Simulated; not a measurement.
# How long does PBE0 take for C5Si2?

C5Si2 has 7 atoms, and is taken here with a charge of −1 and with spin multiplicity 2. A run at the PBE0-D4/def2-TZVPD level (271 basis functions) finished in 1.7 min, on 4 threads of an Arm Neoverse V1. Every run below took under five minutes.

Neighbour distances: Si–C 1.70 Å, C–C 1.29 Å. Single points, run with an electronic-structure code. Settings: def2-TZVPD (271 functions); unrestricted; no search from other starts. Each run used 4 threads of an Arm Neoverse V1.

| Method | Energy (hartree) | Wall time | Notes |
| --- | --- | --- | --- |
| PBE-D4 | −768.94942 | 26 s | started from an earlier run |
| BHLYP-D4 | −769.33066 | 35 s | started from an earlier run |
| PBE0-D4 | −768.97836 | 1.7 min |  |

No ratio to PBE-D4 is drawn for BHLYP-D4 or PBE0-D4, because of different settings or a start from an earlier run. ⟨S²⟩ of the unrestricted determinant reaches 1.00, against 0.75 for a pure spin state.

The PBE0-D4 run was launched with `dft run in.yaml --threads 4 --pin off --events-out ev --progress --plain --max-ram 4787MiB`.

Times are wall-clock times, each measured once on a host shared with other jobs, which makes it rough. The program was a development build of December 2026, and later builds may differ in speed. The results hold for the settings shown, and need not be converged.
